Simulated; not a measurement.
Ga4P4: results and run times by method

Ga4P4 has 8 atoms, and is taken here as neutral and with spin multiplicity 1. A run at the MP2/def2-SVP level (200 basis functions) took 11 s, on 4 threads of an Arm Neoverse V2, building on an earlier run. Every run below took under a minute.

Neighbour distances: Ga–Ga 2.78 Å, Ga–P 2.46 to 2.85 Å, P–P 2.09 to 2.35 Å. Single points, computed with an electronic-structure code. Settings: no search from other starts; started from an earlier run. Each run used 4 threads of an Arm Neoverse V2.

Method     Basis                      Energy (hartree)  Correlation energy (hartree)  HOMO–LUMO gap (eV)  Dipole (D)  Wall time  Notes
BLYP-D4    def2-TZVP (340 functions)  −9065.37330       –                             1.75                –           13 s
PBE-D4     def2-TZVP (340 functions)  −9063.30085       –                             1.77                1.24        13 s       also forces
r²SCAN-D4  def2-TZVP (340 functions)  −9064.88682       –                             1.97                –           30 s
PBE0-D4    def2-TZVP (340 functions)  −9063.53013       –                             3.03                –           38 s
MP2        def2-SVP (200 functions)   −9055.87956       −1.31769                      –                   –           11 s       56 frozen orbitals

No ratio to PBE-D4/def2-TZVP is drawn for r²SCAN-D4/def2-TZVP, PBE0-D4/def2-TZVP or MP2/def2-SVP, since the runs differ in settings.

The MP2/def2-SVP run was launched with:
    dft run in.yaml --threads 4 --pin off --events-out ev --progress --plain --max-ram 4787MiB

Each time is the wall time of a single run on a host shared with other jobs, which makes it rough. The program was a development build of December 2026, and later builds may differ in speed. The results hold for the settings shown, and need not be converged.
